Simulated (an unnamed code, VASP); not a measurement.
# How long does r²SCAN take for TaMn2Al?

The system is a crystal of composition TaMn2Al. A relaxation of cell and atoms at the r²SCAN level (4 atoms, 14×14×14 k mesh) needed 3.9 min in the unnamed code, on 1 thread of an Arm Neoverse V2.

Starting cell: 4 atoms, space group Fm-3m, edges of 4.238 Å, angles of 60°, 13.46 Å³ per atom. Relaxation of cell and atoms, run with the unnamed code. Further output: populations. Settings: plane waves to 500 eV with PAW; a 14×14×14 k mesh; spin-polarised. r²SCAN took 3.9 min on 1 thread of an Arm Neoverse V2. Result: relaxed volume 13.25 Å³/atom, no gap, net moment 2.00 μB.

The cell is the same as at the start above. Single point with populations and fields on a grid, run with VASP 6.6.1. Settings: plane waves to 500 eV with PAW (Al, Mn_pv, Ta_pv); a 14×14×14 k mesh; spin-polarised; PBE with 1 MPI rank on an Intel Xeon Platinum 8375C (Ice Lake). Result: no gap, pressure −0.2 GPa, net moment 2.00 μB.

The r²SCAN run was launched with `dft run input.yaml --threads 1 --pin off --max-ram 2560MiB --backend cpu --events-out ev --progress --plain --runs-dir out`.

Times are wall-clock times, each measured once on a host shared with other jobs, which makes it rough. The times of the unnamed code are those of a development build of December 2026. With spin, its times can include a search for a lower state. Some runs may not have reached the lowest state. Results belong to these settings; their convergence is not shown here.
